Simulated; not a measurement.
How long does CCSD(T) take for ZrH2SOF2?

ZrH2SOF2 (SMILES [OH][Zr]([F])([F])[SH]) has 7 atoms, and is taken here as neutral and with spin multiplicity 1. A run at the CCSD(T)/def2-TZVPP level (219 basis functions) finished in 48 s, on 4 threads of an Intel Xeon 6975P-C (Granite Rapids).

Neighbour distances include: Zr–S 2.46 Å, Zr–F 1.90 Å, Zr–O 1.90 Å, S–H 1.35 Å. Single points, run with an electronic-structure code. Settings: core potential. Each run used 4 threads of an Intel Xeon 6975P-C (Granite Rapids).

Method      Basis                       Energy (hartree)  Correlation energy (hartree)  HOMO–LUMO gap (eV)  Dipole (D)  Wall time  Notes
LDA         def2-TZVPP (219 functions)  −718.51385        –                             4.28                –           0.90 s
BLYP-D4     def2-TZVPP (219 functions)  −721.76279        –                             4.29                –           1.2 s
B97M-V      def2-TZVPP (219 functions)  −721.61324        –                             4.90                –           4.9 s
r²SCAN-D4   def2-TZVPP (219 functions)  −721.68400        –                             4.84                3.35        2.5 s      also forces
HSE06-D4    def2-TZVPP (219 functions)  −721.35823        –                             5.67                –           2.1 s
PBE0-D4     def2-TZVPP (219 functions)  −721.37832        –                             6.45                –           1.8 s
r²SCAN0-D4  def2-TZVPP (219 functions)  −721.59470        –                             6.76                –           2.7 s
PBE-QIDH    def2-TZVPP (219 functions)  −721.19769        –                             –                   –           3.6 s      8 frozen orbitals
MP2         def2-QZVPP (382 functions)  −720.83994        −1.40568                      –                   –           6.5 s      8 frozen orbitals
RPA@PBE     def2-TZVPP (219 functions)  −721.24079        −1.92448                      –                   –           3.5 s      8 frozen orbitals
CCSD(T)     def2-TZVPP (219 functions)  −720.73501        −1.32947                      –                   –           48 s       8 frozen orbitals

With matching settings and hardware, PBE-QIDH/def2-TZVPP took about 2.9 times as long as BLYP-D4/def2-TZVPP, RPA@PBE/def2-TZVPP about 2.8 times and CCSD(T)/def2-TZVPP about 38 times. No ratio to BLYP-D4/def2-TZVPP is drawn for r²SCAN-D4/def2-TZVPP or MP2/def2-QZVPP, since the runs differ in settings.

The CCSD(T)/def2-TZVPP run was launched with:
    dft run in.yaml --threads 4 --pin off --events-out ev --progress --plain --max-ram 10444MiB

Each time is the wall time of a single run on a shared host, where other jobs can slow it. The times of the program are those of a development build of December 2026. Unless noted, its times include a search for a lower state from other starts. Results belong to these settings; their convergence is not shown here.
